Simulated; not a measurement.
# Timings for CaTiO3: PBE, HSE06 and more

The system is a crystal of composition CaTiO3. A run at the HSE06 level (5 atoms, 4×4×4 k mesh) finished in 37 s, on one NVIDIA H100 GPU and 2 threads of an AMD EPYC 7R13 (Zen 3). Every run below took under five minutes.

Cell: 5 atoms, space group P4mm, edges of 3.818, 3.818 and 4.026 Å, angles of 90°, 11.74 Å³ per atom. Single points with forces, stress and bands on a path, computed with an electronic-structure code. Settings: no spin polarisation.

| Method | Basis | k mesh | Gap (eV) | Pressure (GPa) | Largest force (eV/Å) | Wall time | Hardware | Notes |
| --- | --- | --- | --- | --- | --- | --- | --- | --- |
| PBE | PAW, 420 eV | 6×6×6 | 2.23 | 4.1 | 0.100 | 4.1 s | 2 threads, AMD EPYC 7R13 (Zen 3) |  |
| r²SCAN | PAW, 500 eV | 6×6×6 | 2.63 | 0.0 | 0.001 | 6.8 s | 2 threads, AMD EPYC 7R13 (Zen 3) | also fields on a grid |
| HSE06 | PAW, 420 eV | 4×4×4 | 3.76 | −1.3 | 0.287 | 37 s | 1 × NVIDIA H100 + 2 threads, AMD EPYC 7R13 (Zen 3) | also fields on a grid |
| PBE0 | PAW, 420 eV | 4×4×4 | 4.52 | −1.4 | 0.294 | 20 s | 1 × NVIDIA H100 + 2 threads, AMD EPYC 7R13 (Zen 3) |  |

No ratio to PBE is drawn for r²SCAN, HSE06 or PBE0, since the runs differ in hardware or settings.

Starting cell: 5 atoms, space group P4mm, edges of 3.760, 3.760 and 4.521 Å, angles of 90°, 12.78 Å³ per atom. Relaxations of cell and atoms, run with an electronic-structure code. Settings: a 6×6×6 k mesh; no spin polarisation. Hardware for each run: 2 threads of an AMD EPYC 7R13 (Zen 3).

| Method | Basis | Relaxed volume (Å³/atom) | Gap (eV) | Wall time | Notes |
| --- | --- | --- | --- | --- | --- |
| PBEsol | PAW, 420 eV | 11.66 | 2.23 | 37 s |  |
| r²SCAN | PAW, 500 eV | 11.74 | 2.63 | 61 s | also fields on a grid |

No cost ratio is given, since the runs differ in settings.

The r²SCAN (relaxation) run was launched with `dft run input.yaml --threads 2 --pin off --max-ram 29491MiB --backend cpu --events-out ev --progress --plain --runs-dir out`.

Each time is the wall time of a single run on a shared host, where other jobs can slow it. Other jobs may have used the GPU too. The times of the program are those of a development build of December 2026. Gaps are read on the k mesh, which can miss the band edges. The results hold for the settings shown, and need not be converged.
